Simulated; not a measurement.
# C8HClCo2O6: results and run times by method

C8HClCo2O6 has 18 atoms, and is taken here as neutral and with spin multiplicity 3, which need not be its ground state. A run at the PBE0-D4/def2-TZVP level (567 basis functions) took 15 s, on one NVIDIA H100 GPU and 2 threads of an AMD EPYC 7R13 (Zen 3). Every run below took under a minute.

Neighbour distances include: Co–Co 2.47 Å, Co–C 1.77 to 1.96 Å, C–Cl 1.71 Å, C–O 1.16 Å. Single points, run with an electronic-structure code. Settings: def2-TZVP (567 functions); unrestricted; no search from other starts; density fitting. Each run used one NVIDIA H100 GPU and 2 threads of an AMD EPYC 7R13 (Zen 3).

| Method | Energy (hartree) | Wall time | Notes |
| --- | --- | --- | --- |
| PBE-D4 | −3981.59475 | 15 s | started from an earlier run |
| r²SCAN-D4 | −3982.57519 | 13 s | started from an earlier run |
| PBE0-D4 | −3981.46667 | 15 s |  |

No ratio to PBE-D4 is drawn for r²SCAN-D4 or PBE0-D4, because of different settings or a start from an earlier run.

The PBE0-D4 run was launched with `dft run in.yaml --threads 2 --pin off --events-out ev --progress --plain --max-ram 22528MiB --backend cuda --devices 0, --max-vram 18GiB`.

Each time is the wall time of a single run on a shared host, where other jobs can slow it. Other jobs may have used the GPU too. The program was a development build of December 2026, and later builds may differ in speed. The results hold for the settings shown, and need not be converged.
